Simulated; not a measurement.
# The cost of calculations on C3H6FN

C3H6FN has 11 atoms, and is taken here with a charge of +1 and with spin multiplicity 2. A run at the CCSD(T)/cc-pVDZ level (100 basis functions) finished in 4.6 min, on 1 thread of an Arm Neoverse V2. Every run below took under five minutes.

Neighbour distances include: C–F 1.37 Å, C–N 1.26 Å, C–C 1.49 to 1.51 Å, N–H 1.02 Å. Single points, computed with an electronic-structure code. Settings: unrestricted. Each run used 1 thread of an Arm Neoverse V2.

| Method | Basis | Energy (hartree) | Correlation energy (hartree) | Wall time | Notes |
| --- | --- | --- | --- | --- | --- |
| PBE | cc-pVDZ (100 functions) | −271.84005 | – | 20 s |  |
| revPBE | cc-pVDZ (100 functions) | −272.07970 | – | 20 s |  |
| r²SCAN | cc-pVDZ (100 functions) | −272.01569 | – | 43 s |  |
| HF | cc-pVDZ (100 functions) | −270.66091 | – | 11 s |  |
| B3LYP | 6-31G* (87 functions) | −272.13741 | – | 18 s |  |
| MP2 | cc-pVDZ (100 functions) | −271.37303 | −0.71212 | 9.3 s | 5 frozen orbitals |
| CCSD(T) | cc-pVDZ (100 functions) | −271.45328 | −0.79238 | 4.6 min | 5 frozen orbitals |

No ratio to PBE/cc-pVDZ is drawn for the higher levels, because of different settings or searches for a lower state. MP2/cc-pVDZ gives 90 % of the correlation energy of CCSD(T)/cc-pVDZ.

The CCSD(T)/cc-pVDZ run was launched with `dft run input.yaml --threads 1 --pin off --max-ram 2610MiB --events-out events.jsonl --progress --plain --runs-dir runs`.

Each time is the wall time of a single run on a shared host, where other jobs can slow it. The program was a development build of December 2026, and later builds may differ in speed. Unless noted, its times include a search for a lower state from other starts. The results hold for the settings shown, and need not be converged.
